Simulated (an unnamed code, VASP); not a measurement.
# The cost of calculations on NbC

The system is a crystal of composition NbC. A relaxation of cell and atoms at the B3LYP level (2 atoms, 5×5×5 k mesh) finished in 25 s in the unnamed code, on 2 threads of an Intel Xeon Platinum 8375C (Ice Lake).

Starting cell: 2 atoms, space group Fm-3m, edges of 3.160 Å, angles of 60°, 11.16 Å³ per atom. Relaxations of cell and atoms, run with the unnamed code. Settings: no spin polarisation.

| Method | Basis | k mesh | Relaxed volume (Å³/atom) | Gap (eV) | Wall time | Hardware | Notes |
| --- | --- | --- | --- | --- | --- | --- | --- |
| BLYP-D4 | PAW, 420 eV | 10×10×10 | 11.29 | none | 3.3 s | 2 threads, Arm Neoverse V1 |  |
| PBEsol-D4 | PAW, 420 eV | 10×10×10 | 10.91 | none | 4.0 s | 2 threads, Arm Neoverse V1 |  |
| r²SCAN | PAW, 500 eV | 14×14×14 | 11.26 | none | 12 s | 1 thread, Arm Neoverse V2 |  |
| HF | PAW, 420 eV | 5×5×5 | 11.31 | none | 56 s | 2 threads, Intel Xeon Platinum 8259CL (Cascade Lake) |  |
| B3LYP | PAW, 420 eV | 5×5×5 | 11.38 | none | 25 s | 2 threads, Intel Xeon Platinum 8375C (Ice Lake) | also fields on a grid |
| HSE06 | PAW, 420 eV | 5×5×5 | 11.03 | none | 21 s | 2 threads, Intel Xeon 6975P-C (Granite Rapids) | also fields on a grid |
| PBE0 | PAW, 420 eV | 5×5×5 | 11.03 | none | 27 s | 2 threads, Arm Neoverse V2 |  |

No ratio to BLYP-D4 is drawn for the higher levels, since the runs differ in hardware and settings.

The cell is the same as at the start above. Single points, run with VASP 6.6.1. Settings: no spin polarisation.

| Method | Basis | k mesh | Gap (eV) | Pressure (GPa) | Hardware | Notes |
| --- | --- | --- | --- | --- | --- | --- |
| PBE | PAW (C, Nb_sv), 600 eV | 10×10×10 | none | 2.5 | 1 MPI rank, Intel Xeon 6975P-C (Granite Rapids) |  |
| r²SCAN | PAW (C, Nb_sv), 660 eV | 10×10×10 | none | 2.2 | 1 MPI rank, AMD EPYC 9R14 (Zen 4) | also fields on a grid |
| HF | PAW (C, Nb_sv), 520 eV | 6×6×6 | none | 3.3 | 1 MPI rank, virtual AMD Turin |  |
| PBE0-D3(BJ) | PAW (C, Nb_sv), 520 eV | 7×7×7 | none | −12.5 | 1 MPI rank, Intel Xeon 6975P-C (Granite Rapids) |  |

The cell is the same as above. Single points with forces and stress, run with the unnamed code. Settings: no spin polarisation.

| Method | Basis | k mesh | Gap (eV) | Pressure (GPa) | Wall time | Hardware |
| --- | --- | --- | --- | --- | --- | --- |
| PBE | all-electron LAPW | 5×5×5 | none | 3.2 | 1.8 s | 1 thread, Arm Neoverse V2 |
| PBE0 | PAW, 420 eV | 6×6×6 | none | −4.0 | 15 s | 1 × NVIDIA H100 + 2 threads, AMD EPYC 7R13 (Zen 3) |

No cost ratio is given, since the runs differ in hardware and settings.

The B3LYP run was launched with `dft run input.yaml --threads 2 --pin off --max-ram 5632MiB --backend cpu --events-out ev --progress --plain --runs-dir out`.

Each time is the wall time of a single run on a shared host, where other jobs can slow it. Other jobs may have used the GPU too. The times of the unnamed code are those of a development build of December 2026. The 5×5×5 mesh is coarse, and a denser one would cost more. The results hold for the settings shown, and need not be converged.
